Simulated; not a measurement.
Si2H5O4F at 8 levels of theory: results, times and hardware

Si2H5O4F (SMILES O[SiH](F)[Si](O)(O)O) has 12 atoms, and is taken here as neutral and with spin multiplicity 1. A run at the CCSD(T)/def2-TZVPP level (309 basis functions) finished in 68 s, on one NVIDIA H100 GPU and 2 threads of an AMD EPYC 7R13 (Zen 3). Every run below took under five minutes.

Neighbour distances include: Si–Si 2.34 Å, Si–F 1.61 Å, Si–O 1.63 to 1.65 Å, Si–H 1.49 Å. Single points, computed with an electronic-structure code. Each run used one NVIDIA H100 GPU and 2 threads of an AMD EPYC 7R13 (Zen 3).

Method     Basis                       Energy (hartree)  Correlation energy (hartree)  HOMO–LUMO gap (eV)  Dipole (D)  Wall time  Notes
PBE-D4     def2-TZVPP (309 functions)  −982.51872        –                             5.67                1.44        7.0 s      also forces
r²SCAN-D4  def2-TZVPP (309 functions)  −982.99199        –                             6.35                1.46        8.5 s      also forces
PBE0-D4    def2-TZVPP (309 functions)  −982.57271        –                             7.87                –           7.5 s
ωB97M-V    def2-TZVPP (309 functions)  −983.07968        –                             11.63               1.45        12 s       also forces
ωB97X-V    def2-TZVPP (309 functions)  −982.99529        –                             12.23               –           19 s
B2PLYP     def2-TZVPP (309 functions)  −982.74831        –                             –                   –           7.0 s      15 frozen orbitals
MP2        def2-QZVPP (575 functions)  −981.77323        −1.56202                      –                   –           9.5 s      15 frozen orbitals
CCSD(T)    def2-TZVPP (309 functions)  −981.68344        −1.51078                      –                   –           68 s       15 frozen orbitals

No ratio to PBE-D4/def2-TZVPP is drawn for the higher levels, because of different settings or a GPU on a shared host.

The CCSD(T)/def2-TZVPP run was launched with:
    dft run in.yaml --threads 2 --pin off --events-out ev --progress --plain --max-ram 32768MiB --backend cuda --devices 0, --max-vram 18GiB

Each time is the wall time of a single run on a shared host, where other jobs can slow it. Other jobs may have used the GPU too. The times of the program are those of a development build of December 2026. Unless noted, its times include a search for a lower state from other starts. The results hold for the settings shown, and need not be converged.
